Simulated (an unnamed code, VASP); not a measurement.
# What PBE and HSE06 cost for AgBS2

The system is a crystal of composition AgBS2. A run at the HSE06 level (4 atoms, 6×6×4 k mesh) needed 67 s in the unnamed code, on 2 threads of an Intel Xeon 6975P-C (Granite Rapids).

Cell: 4 atoms, space group P-4m2, edges of 3.226, 3.226 and 6.218 Å, angles of 90°, 16.18 Å³ per atom. Single points with forces, stress and bands on a path, computed with the unnamed code. Settings: no spin polarisation. Each one ran with 2 threads of an Intel Xeon 6975P-C (Granite Rapids).

| Method | Basis | k mesh | Gap (eV) | Pressure (GPa) | Largest force (eV/Å) | Wall time | Notes |
| --- | --- | --- | --- | --- | --- | --- | --- |
| PBE | PAW, 420 eV | 8×8×4 | 1.20 | 1.2 | 0.005 | 3.0 s |  |
| r²SCAN | PAW, 500 eV | 8×8×4 | 1.54 | 0.0 | 0.000 | 4.2 s |  |
| HSE06 | PAW, 420 eV | 6×6×4 | 2.24 | −0.3 | 0.175 | 67 s | also fields on a grid |
| PBE0 | PAW, 420 eV | 6×6×4 | 2.95 | −0.3 | 0.179 | 70 s |  |
| dielectric-dependent PBE hybrid | PAW, 420 eV | 6×6×4 | 2.06 | 0.4 | 0.092 | 2.0 min | also fields on a grid |

No ratio to PBE is drawn for the higher levels, since the runs differ in settings.

The cell is the same as above. Single points with forces and stress, computed with VASP 6.6.1. Settings: no spin polarisation.

| Method | Basis | k mesh | Gap (eV) | Pressure (GPa) | Largest force (eV/Å) | Notes |
| --- | --- | --- | --- | --- | --- | --- |
| PBE | PAW (Ag, B, S), 500 eV | 8×8×4 | 1.23 | 1.0 | 0.029 | also fields on a grid |
| r²SCAN | PAW (Ag, B, S), 550 eV | 8×8×4 | 1.55 | −0.2 | 0.014 | also fields on a grid |
| PBE0 | PAW (Ag, B, S), 420 eV | 6×6×4 | 2.98 | −0.8 | 0.214 |  |

The starting cell is the same as above. Relaxation of cell and atoms, run with the unnamed code. Settings: plane waves to 420 eV with PAW; a 6×6×4 k mesh; no spin polarisation. HSE06 took 2.8 min on 2 threads of an Intel Xeon 6975P-C (Granite Rapids). Result: relaxed volume 16.17 Å³/atom, gap 2.20 eV.

Starting cell: 4 atoms, space group P-4m2, edges of 3.242, 3.242 and 6.234 Å, angles of 90°, 16.38 Å³ per atom. Relaxations of cell and atoms, run with the unnamed code. Settings: an 8×8×4 k mesh; no spin polarisation. Each one ran with 2 threads of an Intel Xeon 6975P-C (Granite Rapids).

| Method | Basis | Relaxed volume (Å³/atom) | Gap (eV) | Wall time | Notes |
| --- | --- | --- | --- | --- | --- |
| PBEsol | PAW, 420 eV | 15.66 | 1.02 | 13 s | also fields on a grid |
| r²SCAN | PAW, 500 eV | 16.18 | 1.54 | 15 s |  |

No cost ratio is given, since the runs differ in settings.

The HSE06 (single point) run was launched with `dft run input.yaml --threads 2 --pin off --max-ram 2211MiB --backend cpu --events-out ev --progress --plain --runs-dir out`.

Times are wall-clock times, each measured once on a host shared with other jobs, which makes it rough. The times of the unnamed code are those of a development build of December 2026. Gaps are read on the k mesh, which can miss the band edges. Results belong to these settings; their convergence is not shown here.
